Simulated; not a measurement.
# GeH4SO at 6 levels of theory: results, times and hardware

GeH4SO has 7 atoms, and is taken here as neutral and with spin multiplicity 1. A run at the CCSD(T)/def2-TZVPP level (177 basis functions) needed 59 s, on 2 threads of an Arm Neoverse V1. Every run below took under a minute.

Neighbour distances: Ge–O 1.81 Å, S–O 1.65 Å, Ge–H 1.53 to 1.54 Å, S–H 1.35 Å. Single points, computed with an electronic-structure code. Settings: def2-TZVPP (177 functions). Each one ran with 2 threads of an Arm Neoverse V1.
- PBE-D4: 1.9 s; energy −2552.28164 hartree
- r²SCAN-D4: 3.8 s; energy −2552.77440 hartree
- B3LYP-D4: 3.0 s; energy −2552.92494 hartree
- PBE0-D4: 2.8 s; energy −2552.36705 hartree, HOMO–LUMO gap 5.77 eV
- ωB97M-V: 8.5 s; energy −2552.67898 hartree
- CCSD(T) (15 frozen orbitals): 59 s; energy −2550.85021 hartree, correlation energy −0.73454 hartree

With matching settings and hardware, r²SCAN-D4 took about 1.9 times as long as PBE-D4, ωB97M-V about 4.4 times and CCSD(T) about 30 times.

The CCSD(T) run was launched with `dft run in.yaml --threads 2 --pin off --events-out ev --progress --plain --max-ram 4352MiB`.

Times are wall-clock times, each measured once on a shared host, where other jobs can slow it. The times of the program are those of a development build of December 2026. Unless noted, its times include a search for a lower state from other starts. The results hold for the settings shown, and need not be converged.
